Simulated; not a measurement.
# How long does HSE06 take for Si18N23HS?

The system is a supercell of composition Si18N23HS with a charge of +1 per cell. A run at the HSE06 level (43 atoms, 1×1×1 shifted k mesh) needed 84 s, on 7 threads of an Arm Neoverse V2. Every run below took under five minutes.

Cell: 43 atoms, edges of 7.625, 7.625 and 8.731 Å, angles of 90°, 90° and 120°, 10.22 Å³ per atom. Single point with forces, populations and analysis of states, run with an electronic-structure code. Settings: plane waves to 420 eV with PAW; a 1×1×1 shifted k mesh; spin-polarised; symmetry off. HSE06 took 84 s on 7 threads of an Arm Neoverse V2. Result: gap 4.36 eV, largest force 0.267 eV/Å, net moment 1.00 μB.

Starting cell: 43 atoms, edges of 7.625, 7.625 and 8.731 Å, angles of 90°, 90° and 120°, 10.22 Å³ per atom. Its atoms' positions may differ from those above. Relaxation of the atoms, run with an electronic-structure code. Further output: populations. Settings: plane waves to 420 eV with PAW; a 1×1×1 shifted k mesh; spin-polarised; symmetry off. PBEsol took 42 s on 7 threads of an Arm Neoverse V2. Result: gap 2.38 eV, net moment 1.00 μB.

The HSE06 run was launched with `dft run in.yaml --threads 7 --pin off --max-ram 13300MiB --runs-dir r --events-out ev --progress --plain`.

Times are wall-clock times, each measured once on a shared host, where other jobs can slow it. The program was a development build of December 2026, and later builds may differ in speed. With spin, its times can include a search for a lower state. Gaps lie between the cell's highest filled and lowest empty level on the k mesh. The 1×1×1 mesh is coarse, and a denser one would cost more. Results belong to these settings; their convergence is not shown here.
